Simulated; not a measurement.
# Si2OClF2: results and run times by method

Si2OClF2 (SMILES F[Si](F)Cl.[O][Si]) has 6 atoms, and is taken here as neutral and with spin multiplicity 2. A run at the r²SCAN-D4/def2-SVP level (96 basis functions) took 3.3 s, on 2 threads of an Intel Xeon Platinum 8488C (Sapphire Rapids). Every run below took under ten seconds.

Neighbour distances: Si–Cl 1.98 Å, Si–F 1.61 Å, Si–O 1.51 Å. No bond of normal length joins SiClF2 and SiO, which come within 3.03 Å. Single points, computed with an electronic-structure code. Settings: unrestricted. Each run used 2 threads of an Intel Xeon Platinum 8488C (Sapphire Rapids).
- r²SCAN-D4 (def2-SVP, 96 functions; no search from other starts): 3.3 s; energy −1313.46102 hartree
- HF (STO-3G, 42 functions): 3.0 s; energy −1295.69938 hartree

No cost ratio is given, since the runs differ in settings. ⟨S²⟩ of the unrestricted determinant reaches 1.09, against 0.75 for a pure spin state.

The r²SCAN-D4/def2-SVP run was launched with `dft run input.yaml --threads 2 --pin off --max-ram 4350MiB --events-out events.jsonl --progress --plain --runs-dir runs`.

Times are wall-clock times, each measured once on a host shared with other jobs, which makes it rough. The program was a development build of December 2026, and later builds may differ in speed. Unless noted, its times include a search for a lower state from other starts. Results belong to these settings; their convergence is not shown here.
